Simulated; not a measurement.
Timings for GeSiNHF2: r²SCAN and PBE0

GeSiNHF2 (SMILES F[SiH](F)[N+]#[Ge-]) has 6 atoms, and is taken here as neutral and with spin multiplicity 3, which need not be its ground state. A run at the PBE0/def2-TZVPD level (223 basis functions) took 2.1 min, on 1 thread of an Intel Xeon 6975P-C (Granite Rapids). Every run below took under five minutes.

Neighbour distances: Ge–N 1.66 Å, Si–F 1.61 Å, Si–N 1.69 Å, Si–H 1.48 Å. Single point, computed with an electronic-structure code. Settings: def2-TZVPD (223 functions); unrestricted. PBE0 took 2.1 min on 1 thread of an Intel Xeon 6975P-C (Granite Rapids). Result: energy −2621.05220 hartree.

Another geometry was used too. Neighbour distances: Ge–N 1.65 Å, Si–F 1.60 Å, Si–N 1.70 Å, Si–H 1.44 Å. Single point, run with an electronic-structure code. Settings: def2-SVP (97 functions); unrestricted; no search from other starts. r²SCAN-D4 took 36 s on 1 thread of an Intel Xeon 6975P-C (Granite Rapids). Result: energy −2620.84664 hartree.

The PBE0/def2-TZVPD run was launched with:
    dft run input.yaml --threads 1 --pin off --max-ram 2610MiB --events-out events.jsonl --progress --plain --runs-dir runs

Times are wall-clock times, each measured once on a host shared with other jobs, which makes it rough. The program was a development build of December 2026, and later builds may differ in speed. Unless noted, its times include a search for a lower state from other starts. Results belong to these settings; their convergence is not shown here.
